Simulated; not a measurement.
# Timings for GeH3O2I: HF and r²SCAN

GeH3O2I (SMILES O.[H][O+]=[Ge-][I]) has 7 atoms, and is taken here as neutral and with spin multiplicity 1. A run at the r²SCAN-D4/def2-SVP level (101 basis functions) finished in 4.8 s, on 2 threads of an Intel Xeon at 2.5 GHz (Skylake/Cascade Lake).

Neighbour distances: Ge–I 2.64 Å, Ge–O 1.77 Å, O–H 0.95 to 0.96 Å. No bond of normal length joins GeHOI and H2O, which come within 2.56 Å. Single points, run with an electronic-structure code. Hardware for each run: 2 threads of an Intel Xeon at 2.5 GHz (Skylake/Cascade Lake).
- r²SCAN-D4 (def2-SVP, 101 functions; no search from other starts; core potential): 4.8 s; energy −2526.68619 hartree
- HF (STO-3G, 58 functions): 2.0 s; energy −9051.88071 hartree

No ratio is drawn from the two times, since the runs differ in settings.

The r²SCAN-D4/def2-SVP run was launched with `dft run input.yaml --threads 2 --pin off --max-ram 4350MiB --events-out events.jsonl --progress --plain --runs-dir runs`.

Times are wall-clock times, each measured once on a host shared with other jobs, which makes it rough. The program was a development build of December 2026, and later builds may differ in speed. Unless noted, its times include a search for a lower state from other starts. Results belong to these settings; their convergence is not shown here.
